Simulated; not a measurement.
# C4H7BO3 at 2 levels of theory: results, times and hardware

C4H7BO3 (SMILES C[B-]1(O)OC=CC=[O+]1) has 15 atoms, and is taken here as neutral and with spin multiplicity 3, which need not be its ground state. A run at the BHLYP/aug-cc-pVTZ level (529 basis functions) needed 21 s, on 4 threads of an Intel Xeon Platinum 8488C (Sapphire Rapids). Every run below took under a minute.

Neighbour distances include: C–O 1.27 Å, B–O 1.41 to 1.56 Å, C–C 1.38 Å, B–C 1.59 Å. Single point, computed with an electronic-structure code. Settings: aug-cc-pVTZ (529 functions); restricted open-shell. BHLYP took 21 s on 4 threads of an Intel Xeon Platinum 8488C (Sapphire Rapids). Result: energy −407.07315 hartree.

Another geometry was used too. Neighbour distances include: C–O 1.12 to 1.35 Å, B–O 1.41 to 1.52 Å, C–C 1.52 to 1.65 Å, B–C 1.43 Å. The geometry need not be a minimum. Single point, computed with an electronic-structure code. Settings: pcseg-2 (338 functions); unrestricted. LDA took 4.9 s on 4 threads of an Intel Xeon Platinum 8488C (Sapphire Rapids). Result: energy −403.71093 hartree.

The BHLYP/aug-cc-pVTZ run was launched with `dft run in.yaml --threads 4 --pin off --events-out ev --progress --plain --max-ram 11315MiB`.

Each time is the wall time of a single run on a shared host, where other jobs can slow it. The times of the program are those of a development build of December 2026. Unless noted, its times include a search for a lower state from other starts. The results hold for the settings shown, and need not be converged.
